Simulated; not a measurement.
# C2H7BGa at 2 levels of theory: results, times and hardware

C2H7BGa (SMILES CC[BH][GaH+]) has 11 atoms, and is taken here with a charge of +1 and with spin multiplicity 1. A run at the r²SCAN-D4/def2-SVP level (109 basis functions) finished in 2.4 s, on 2 threads of an Arm Neoverse V2. Every run below took under ten seconds.

Neighbour distances include: Ga–B 2.18 Å, C–C 1.54 Å, B–C 1.53 Å, Ga–H 1.63 Å. Single points, run with an electronic-structure code. Hardware for each run: 2 threads of an Arm Neoverse V2.

| Method | Basis | Energy (hartree) | Wall time | Notes |
| --- | --- | --- | --- | --- |
| r²SCAN-D4 | def2-SVP (109 functions) | −2029.41274 | 2.4 s | no search from other starts |
| HF | STO-3G (40 functions) | −2003.90085 | 0.26 s |  |

No cost ratio is given, since the runs differ in settings.

The r²SCAN-D4/def2-SVP run was launched with `dft run input.yaml --threads 2 --pin off --max-ram 4350MiB --events-out events.jsonl --progress --plain --runs-dir runs`.

Times are wall-clock times, each measured once on a shared host, where other jobs can slow it. The times of the program are those of a development build of December 2026. Unless noted, its times include a search for a lower state from other starts. Results belong to these settings; their convergence is not shown here.
